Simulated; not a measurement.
# Ca3Se3: results and run times by method

Ca3Se3 has 6 atoms, and is taken here as neutral and with spin multiplicity 1. A run at the CCSD(T)/def2-SVP level (168 basis functions) finished in 1.8 min, on 4 threads of an Arm Neoverse V1, building on an earlier run. Every run below took under five minutes.

Neighbour distances: Se–Se 2.42 Å, Ca–Se 2.60 to 3.04 Å, Ca–Ca 3.46 to 3.48 Å. Single points, run with an electronic-structure code. Settings: no search from other starts; started from an earlier run. Each run used 4 threads of an Arm Neoverse V1.

| Method | Basis | Energy (hartree) | Correlation energy (hartree) | HOMO–LUMO gap (eV) | Dipole (D) | Wall time | Notes |
| --- | --- | --- | --- | --- | --- | --- | --- |
| LDA | def2-TZVP (252 functions) | −9221.94156 | – | 0.55 | – | 4.5 s |  |
| PBE-D4 | def2-TZVP (252 functions) | −9235.95838 | – | 0.60 | 3.91 | 9.5 s | also forces |
| r²SCAN-D4 | def2-TZVP (252 functions) | −9237.55150 | – | 0.64 | – | 19 s |  |
| PBE0-D4 | def2-TZVP (252 functions) | −9236.31982 | – | 1.92 | – | 16 s |  |
| PBE-QIDH | def2-TZVP (252 functions) | −9235.05434 | – | – | – | 24 s | 42 frozen orbitals |
| CCSD(T) | def2-SVP (168 functions) | −9230.06509 | −1.13853 | – | – | 1.8 min | 42 frozen orbitals |

No ratio to PBE-D4/def2-TZVP is drawn for the higher levels, since the runs differ in settings.

The CCSD(T)/def2-SVP run was launched with `dft run in.yaml --threads 4 --pin off --events-out ev --progress --plain --max-ram 4787MiB`.

Times are wall-clock times, each measured once on a host shared with other jobs, which makes it rough. The times of the program are those of a development build of December 2026. Results belong to these settings; their convergence is not shown here.
